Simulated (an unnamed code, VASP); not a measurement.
# How long does r²SCAN take for Be3CdSe4?

The system is a crystal of composition Be3CdSe4. A run at the r²SCAN level (8 atoms, 6×6×6 k mesh) took 18 s in the unnamed code, on 2 threads of an Arm Neoverse V2.

Cell: 8 atoms, space group P-43m, edges of 5.419 Å, angles of 90°, 19.89 Å³ per atom. Single points with forces, stress and bands on a path, run with the unnamed code. Settings: a 6×6×6 k mesh; no spin polarisation. Hardware for each run: 2 threads of an Arm Neoverse V2.

| Method | Basis | Gap (eV) | Pressure (GPa) | Largest force (eV/Å) | Wall time |
| --- | --- | --- | --- | --- | --- |
| PBE | PAW, 420 eV | 2.69 | 1.0 | 0.119 | 9.4 s |
| r²SCAN | PAW, 500 eV | 3.22 | 0.0 | 0.001 | 18 s |

No ratio is drawn from the two times, since the runs differ in settings.

Starting cell: 8 atoms, space group P-43m, edges of 5.338 Å, angles of 90°, 19.01 Å³ per atom. Relaxation of cell and atoms, run with VASP 6.6.1. Settings: plane waves to 660 eV with PAW (Be, Cd, Se); a 4×4×4 k mesh; no spin polarisation. r²SCAN+rVV10 result: relaxed volume 19.58 Å³/atom, gap 3.01 eV.

The r²SCAN run was launched with `dft run input.yaml --threads 2 --pin off --max-ram 3686MiB --backend cpu --events-out ev --progress --plain --runs-dir out`.

Each time is the wall time of a single run on a host shared with other jobs, which makes it rough. The times of the unnamed code are those of a development build of December 2026. Gaps are read on the k mesh, which can miss the band edges. Results belong to these settings; their convergence is not shown here.
